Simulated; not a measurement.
CH5NOSSi at 3 levels of theory: results, times and hardware

CH5NOSSi has 10 atoms, and is taken here with a charge of +1 and with spin multiplicity 2. A run at the B97/x2c-TZVPPall level (247 basis functions) needed 26 s, on 4 threads of an Arm Neoverse V1. Every run below took under a minute.

Neighbour distances include: Si–S 2.13 Å, Si–O 1.63 Å, Si–N 1.73 Å, C–N 1.26 Å. Single points, run with an electronic-structure code. Settings: unrestricted. Hardware for each run: 4 threads of an Arm Neoverse V1.

Method   Basis                         Energy (hartree)  Wall time  Notes
RPBE-D4  6-31G (63 functions)          −858.28464        2.2 s      density fitting
B97      x2c-TZVPPall (247 functions)  −860.25400        26 s       also forces
LC-ωPBE  6-31G* (88 functions)         −858.12280        9.0 s      also forces

No ratio to RPBE-D4/6-31G is drawn for B97/x2c-TZVPPall or LC-ωPBE/6-31G*, since the runs differ in settings.

The B97/x2c-TZVPPall run was launched with:
    dft run in.yaml --threads 4 --pin off --events-out ev --progress --plain --max-ram 10444MiB

Times are wall-clock times, each measured once on a host shared with other jobs, which makes it rough. The times of the program are those of a development build of December 2026. Unless noted, its times include a search for a lower state from other starts. Results belong to these settings; their convergence is not shown here.
